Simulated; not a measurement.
# C2HBeF: results and run times by method

C2HBeF has 5 atoms, and is taken here as neutral and with spin multiplicity 1. A run at the r²SCAN-D4/def2-SVP level (56 basis functions) needed 1.4 s, on 1 thread of an Arm Neoverse V1. Every run below took under ten seconds.

Neighbour distances include: C–F 1.51 Å, Be–F 1.53 Å, C–C 1.22 Å, Be–C 1.76 Å. Single points, computed with an electronic-structure code. Hardware for each run: 1 thread of an Arm Neoverse V1.
- r²SCAN-D4 (def2-SVP, 56 functions; no search from other starts): 1.4 s; energy −190.92381 hartree
- HF (STO-3G, 21 functions): 0.10 s; energy −187.66245 hartree

No ratio is drawn from the two times, since the runs differ in settings.

The r²SCAN-D4/def2-SVP run was launched with `dft run input.yaml --threads 1 --pin off --max-ram 2610MiB --events-out events.jsonl --progress --plain --runs-dir runs`.

Times are wall-clock times, each measured once on a host shared with other jobs, which makes it rough. The times of the program are those of a development build of December 2026. Unless noted, its times include a search for a lower state from other starts. Results belong to these settings; their convergence is not shown here.
